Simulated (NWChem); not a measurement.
# CH4GeN at 3 levels of theory: results, times and hardware

CH4GeN (SMILES N=[C][GeH3]) has 7 atoms, and is taken here as neutral and with spin multiplicity 2. A run at the B3LYP/6-31G* level (73 basis functions) took 28 s in NWChem, on 1 thread of an AMD EPYC 9R45 (Zen 5). Every run below took under a minute.

Neighbour distances: Ge–C 1.93 Å, C–N 1.21 Å, Ge–H 1.49 to 1.52 Å, N–H 1.02 Å. Single points with forces, run with NWChem 7.3.0. Settings: unrestricted. Hardware for each run: 1 thread of an AMD EPYC 9R45 (Zen 5).

| Method | Basis | Energy (hartree) | Dipole (D) | Wall time | Notes |
| --- | --- | --- | --- | --- | --- |
| PBE | def2-TZVP (134 functions) | −2171.76919 | 1.70 | 57 s |  |
| HF | 3-21G (48 functions) | −2159.35986 | – | 4.5 s |  |
| B3LYP | 6-31G* (73 functions) | −2171.92807 | 1.83 | 28 s | Cartesian functions |

No ratio to PBE/def2-TZVP is drawn for B3LYP/6-31G*, since the runs differ in settings.

The B3LYP/6-31G* run was launched with `python run.py`.

Each time is the wall time of a single run on a shared host, where other jobs can slow it. Results belong to these settings; their convergence is not shown here.
